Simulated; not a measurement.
# What r²SCAN and CCSD(T) cost for CH4AlFN

CH4AlFN (SMILES [NH2+]=[CH][AlH][F]) has 8 atoms, and is taken here with a charge of +1 and with spin multiplicity 1. A run at the CCSD(T)/def2-TZVP level (154 basis functions) took 27 s, on 2 threads of an Arm Neoverse V1. Every run below took under a minute.

Neighbour distances include: Al–F 1.67 Å, Al–C 2.05 Å, C–N 1.29 Å, Al–H 1.54 Å. Single points, run with an electronic-structure code. Each one ran with 2 threads of an Arm Neoverse V1.
- PBE0 (def2-TZVPD, 193 functions; also forces): 6.0 s; energy −437.09673 hartree, HOMO–LUMO gap 6.26 eV
- CCSD(T) (def2-TZVP, 154 functions; 8 frozen orbitals): 27 s; energy −436.63679 hartree, correlation energy −0.71513 hartree

No ratio is drawn from the two times, since the runs differ in settings.

Another geometry was used too. Neighbour distances include: Al–F 1.63 Å, Al–C 2.11 Å, C–N 1.27 Å, Al–H 1.50 Å. Single point, computed with an electronic-structure code. Settings: def2-SVP (80 functions); no search from other starts. r²SCAN-D4 took 1.9 s on 2 threads of an Arm Neoverse V1. Result: energy −436.97298 hartree.

The CCSD(T)/def2-TZVP run was launched with `dft run input.yaml --threads 2 --pin off --max-ram 4350MiB --events-out events.jsonl --progress --plain --runs-dir runs`.

Each time is the wall time of a single run on a host shared with other jobs, which makes it rough. The times of the program are those of a development build of December 2026. Unless noted, its times include a search for a lower state from other starts. The results hold for the settings shown, and need not be converged.
